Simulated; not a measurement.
# TaS3: results and run times by method

TaS3 has 4 atoms, and is taken here with a charge of −1 and with spin multiplicity 3, which need not be its ground state. A run at the RPA@PBE/def2-TZVPD level (181 basis functions) finished in 6.5 s, on 4 threads of an Arm Neoverse V1, building on an earlier run. Every run below took under a minute.

Neighbour distances: Ta–S 2.28 Å. Single points, computed with an electronic-structure code. Settings: def2-TZVPD (181 functions); unrestricted; no search from other starts; core potential; started from an earlier run. Hardware for each run: 4 threads of an Arm Neoverse V1.

| Method | Energy (hartree) | Correlation energy (hartree) | Wall time | Notes |
| --- | --- | --- | --- | --- |
| BLYP-D4 | −1251.84308 | – | 4.2 s |  |
| PBE-D4 | −1251.37411 | – | 3.2 s |  |
| r²SCAN-D4 | −1251.79305 | – | 9.5 s |  |
| BHLYP-D4 | −1251.70180 | – | 16 s |  |
| HSE06-D4 | −1251.38505 | – | 6.0 s |  |
| PBE0-D4 | −1251.40679 | – | 6.0 s |  |
| B2PLYP | −1251.32831 | – | 12 s | 15 frozen orbitals |
| MP2 | −1250.03279 | −0.82797 | 6.5 s | 15 frozen orbitals |
| RPA@PBE | −1250.45144 | −1.33176 | 6.5 s | 15 frozen orbitals |

No ratio to PBE-D4 is drawn for the higher levels, because of a start from an earlier run.

The RPA@PBE run was launched with `dft run in.yaml --threads 4 --pin off --events-out ev --progress --plain --max-ram 3916MiB`.

Each time is the wall time of a single run on a shared host, where other jobs can slow it. The times of the program are those of a development build of December 2026. Results belong to these settings; their convergence is not shown here.
